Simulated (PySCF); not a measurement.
# How long does PBE0 take for C5H5NO2?

C5H5NO2 (SMILES C=C(C#N)C(=O)OC) has 13 atoms, and is taken here as neutral and with spin multiplicity 1. An NMR calculation at the PBE0/6-311G** level (174 basis functions) needed 18 s in PySCF, on 1 thread of an Arm Neoverse V1. Every run below took under a minute.

Neighbour distances: C–O 1.20 to 1.42 Å, C–N 1.15 Å, C–C 1.33 to 1.50 Å, C–H 1.08 to 1.09 Å. NMR calculations, run with PySCF 2.14.0 (with in-house routines). Settings: density fitting. Each one ran with 1 thread of an Arm Neoverse V1.
- HCTH407 (pcSseg-1, 161 functions): 19 s; mean C shielding 64.8 ppm, mean H shielding 26.45 ppm, HOMO–LUMO gap 3.75 eV
- PBE0 (6-311G**, 174 functions): 18 s; mean C shielding 67.9 ppm, mean H shielding 26.78 ppm, HOMO–LUMO gap 6.21 eV

No cost ratio is given, since the runs differ in settings.

Times are wall-clock times, each measured once on a host shared with other jobs, which makes it rough. The results hold for the settings shown, and need not be converged.
